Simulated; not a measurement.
# How long does HSE06 take for CuCd36S36?

The system is a supercell of composition CuCd36S36. A run at the HSE06 level (73 atoms, 1×1×1 shifted k mesh) took 86 s, on one NVIDIA H100 GPU and 4 threads of an AMD EPYC 7R13 (Zen 3).

Cell: 73 atoms, edges of 12.492, 12.492 and 13.535 Å, angles of 90°, 90° and 120°, 25.06 Å³ per atom. Single points with forces, computed with an electronic-structure code. Settings: a 1×1×1 shifted k mesh; spin-polarised; total moment held. Hardware for each run: one NVIDIA H100 GPU and 4 threads of an AMD EPYC 7R13 (Zen 3).

| Method | Basis | Gap (eV) | Largest force (eV/Å) | Net moment (μB) | Wall time |
| --- | --- | --- | --- | --- | --- |
| r²SCAN | PAW (an earlier set), 500 eV | 0.04 | 0.063 | 1.00 | 10 s |
| HSE06 | PAW (an earlier set), 420 eV | – | 0.051 | – | 86 s |

No cost ratio is given, since the runs differ in settings. At one k point in this cell, the results of HSE06 may be off.

Times are wall-clock times, each measured once on a shared host, where other jobs can slow it. Other jobs may have used the GPU too. The program was a development build of December 2026, and later builds may differ in speed. With spin, its times can include a search for a lower state. Gaps lie between the cell's highest filled and lowest empty level on the k mesh. Results belong to these settings; their convergence is not shown here.
